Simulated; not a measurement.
# The cost of calculations on Bi2TeSe2

The system is a crystal of composition Bi2TeSe2. A run at the HSE06 level (5 atoms, 4×4×4 k mesh) finished in 2.6 min, on 4 threads of an Arm Neoverse V2. Every run below took under five minutes.

Cell: 5 atoms, space group R3m, edges of 10.277 Å, angles of 23.7°, 30.84 Å³ per atom. Single points with forces, stress and bands on a path, computed with an electronic-structure code. Settings: no spin polarisation. Each run used 4 threads of an Arm Neoverse V2.

| Method | Basis | k mesh | Gap (eV) | Pressure (GPa) | Largest force (eV/Å) | Wall time |
| --- | --- | --- | --- | --- | --- | --- |
| PBE | PAW, 420 eV | 8×8×8 | 0.41 | 1.9 | 0.185 | 18 s |
| r²SCAN | PAW, 500 eV | 8×8×8 | 0.62 | 0.9 | 0.040 | 24 s |
| HSE06 | PAW, 420 eV | 4×4×4 | 0.76 | 0.1 | 0.198 | 2.6 min |
| PBE0 | PAW, 420 eV | 4×4×4 | 1.30 | 0.1 | 0.226 | 2.8 min |

No ratio to PBE is drawn for r²SCAN, HSE06 or PBE0, since the runs differ in settings.

Starting cell: 5 atoms, space group R3m, edges of 9.972 Å, angles of 24.4°, 29.84 Å³ per atom. Relaxations of cell and atoms, computed with an electronic-structure code. Settings: a 6×6×6 k mesh; no spin polarisation. Hardware for each run: 4 threads of an Arm Neoverse V2.

| Method | Basis | Relaxed volume (Å³/atom) | Gap (eV) | Wall time | Notes |
| --- | --- | --- | --- | --- | --- |
| PBE-D4 | PAW, 420 eV | 29.81 | 0.20 | 17 s |  |
| r²SCAN+rVV10 | PAW, 500 eV | 30.84 | 0.60 | 1.7 min | also fields on a grid |

No cost ratio is given, since the runs differ in settings.

The HSE06 run was launched with `dft run input.yaml --threads 4 --pin off --max-ram 5529MiB --backend cpu --events-out ev --progress --plain --runs-dir out`.

Each time is the wall time of a single run on a shared host, where other jobs can slow it. The times of the program are those of a development build of December 2026. Gaps are read on the k mesh, which can miss the band edges. Results belong to these settings; their convergence is not shown here.
